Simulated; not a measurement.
# How long does CCSD(T) take for SiNH3OCl?

SiNH3OCl (SMILES N[Si](O)Cl) has 7 atoms, and is taken here as neutral and with spin multiplicity 2. A run at the CCSD(T)/def2-TZVPP level (188 basis functions) needed 2.3 min, on 4 threads of an Arm Neoverse V2. Every run below took under five minutes.

Neighbour distances include: Si–Cl 2.07 Å, Si–O 1.64 Å, Si–N 1.70 Å, O–H 0.96 Å. Single points, run with an electronic-structure code. Settings: unrestricted. Each one ran with 4 threads of an Arm Neoverse V2.

| Method | Basis | Energy (hartree) | Correlation energy (hartree) | Dipole (D) | Wall time | Notes |
| --- | --- | --- | --- | --- | --- | --- |
| LDA | def2-TZVPP (188 functions) | −878.01433 | – | – | 1.5 s |  |
| revPBE-D4 | def2-TZVPP (188 functions) | −881.47725 | – | – | 2.1 s |  |
| B97M-V | def2-TZVPP (188 functions) | −881.42136 | – | – | 7.5 s |  |
| r²SCAN-D4 | def2-TZVPP (188 functions) | −881.53320 | – | 1.95 | 6.0 s | also forces |
| HF | def2-TZVP (154 functions) | −879.67746 | – | – | 1.1 s |  |
| HSE06-D4 | def2-TZVPP (188 functions) | −881.21856 | – | – | 14 s |  |
| PBE0-D4 | def2-TZVPP (188 functions) | −881.23904 | – | – | 4.5 s |  |
| r²SCANh-D4 | def2-TZVPP (188 functions) | −881.52238 | – | – | 9.0 s |  |
| PBE-QIDH | def2-TZVPP (188 functions) | −881.04877 | – | – | 4.3 s | 12 frozen orbitals |
| MP2 | def2-QZVPP (344 functions) | −880.51332 | −0.80299 | – | 12 s | 12 frozen orbitals |
| RPA@PBE | def2-TZVPP (188 functions) | −880.81644 | −1.18740 | – | 3.6 s | 12 frozen orbitals |
| CCSD(T) | def2-TZVPP (188 functions) | −880.48040 | −0.79919 | – | 2.3 min | 12 frozen orbitals |

No ratio to LDA/def2-TZVPP is drawn for the higher levels, because of different settings or searches for a lower state.

Another geometry was used too. Neighbour distances include: Si–Cl 2.07 Å, Si–O 1.64 Å, Si–N 1.71 Å, O–H 0.96 Å. Single points, computed with an electronic-structure code. Settings: def2-TZVPP (188 functions); unrestricted.

| Method | Energy (hartree) | Correlation energy (hartree) | Dipole (D) | Wall time | Hardware | Notes |
| --- | --- | --- | --- | --- | --- | --- |
| PBE-D4 | −881.16971 | – | 2.94 | 3.6 s | 2 threads, AMD EPYC 7R13 (Zen 3) | also forces |
| CCSD(T) | −880.47737 | −0.79807 | – | 7.5 s | 1 × NVIDIA H100 + 2 threads, AMD EPYC 7R13 (Zen 3) | 12 frozen orbitals |

No cost ratio is given, since the runs differ in hardware and settings.

The CCSD(T)/def2-TZVPP (CPU) run was launched with `dft run in.yaml --threads 4 --pin off --events-out ev --progress --plain --max-ram 10444MiB`.

Times are wall-clock times, each measured once on a host shared with other jobs, which makes it rough. Other jobs may have used the GPU too. The times of the program are those of a development build of December 2026. Unless noted, its times include a search for a lower state from other starts. The results hold for the settings shown, and need not be converged.
